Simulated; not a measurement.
# Timings for C6H16CrN6: PBE, RPA@PBE and more

C6H16CrN6 has 29 atoms, and is taken here with a charge of +1 and with spin multiplicity 2. A run at the RPA@PBE/def2-TZVP level (513 basis functions) took 31 s, on one NVIDIA H100 GPU and 2 threads of an AMD EPYC 7R13 (Zen 3), building on an earlier run. Every run below took under a minute.

Neighbour distances include: Cr–N 2.09 to 2.16 Å, Cr–C 1.97 Å, C–N 1.17 to 1.49 Å, C–C 1.52 Å. Single points, run with an electronic-structure code. Settings: unrestricted; no search from other starts. Hardware for each run: one NVIDIA H100 GPU and 2 threads of an AMD EPYC 7R13 (Zen 3).

| Method | Basis | Energy (hartree) | Correlation energy (hartree) | Wall time | Notes |
| --- | --- | --- | --- | --- | --- |
| PBE-D4 | def2-TZVP (513 functions) | −1610.42693 | – | 21 s | density fitting; started from an earlier run |
| revPBE-D4 | def2-TZVP (513 functions) | −1611.14972 | – | 24 s | density fitting; started from an earlier run |
| r²SCAN-D4 | def2-TZVP (513 functions) | −1610.99260 | – | 29 s | density fitting; started from an earlier run |
| HF | STO-3G (94 functions) | −1588.68045 | – | 12 s |  |
| BHLYP-D4 | def2-TZVP (513 functions) | −1610.95928 | – | 27 s | density fitting; started from an earlier run |
| CAM-B3LYP-D4 | def2-TZVP (513 functions) | −1611.11392 | – | 37 s | density fitting; started from an earlier run |
| PBE0-D4 | def2-TZVP (513 functions) | −1610.46066 | – | 31 s | density fitting; started from an earlier run |
| MP2 | def2-TZVP (513 functions) | −1609.18115 | −2.59863 | 38 s | 17 frozen orbitals; started from an earlier run |
| RPA@PBE | def2-TZVP (513 functions) | −1610.53065 | −4.18359 | 31 s | 17 frozen orbitals; started from an earlier run |

No ratio to PBE-D4/def2-TZVP is drawn for the higher levels, because of different settings or a start from an earlier run. ⟨S²⟩ of the unrestricted determinant reaches 2.04, against 0.75 for a pure spin state.

The RPA@PBE/def2-TZVP run was launched with `dft run in.yaml --threads 2 --pin off --events-out ev --progress --plain --max-ram 32768MiB --backend cuda --devices 0, --max-vram 18GiB`.

Each time is the wall time of a single run on a host shared with other jobs, which makes it rough. Other jobs may have used the GPU too. The times of the program are those of a development build of December 2026. Results belong to these settings; their convergence is not shown here.
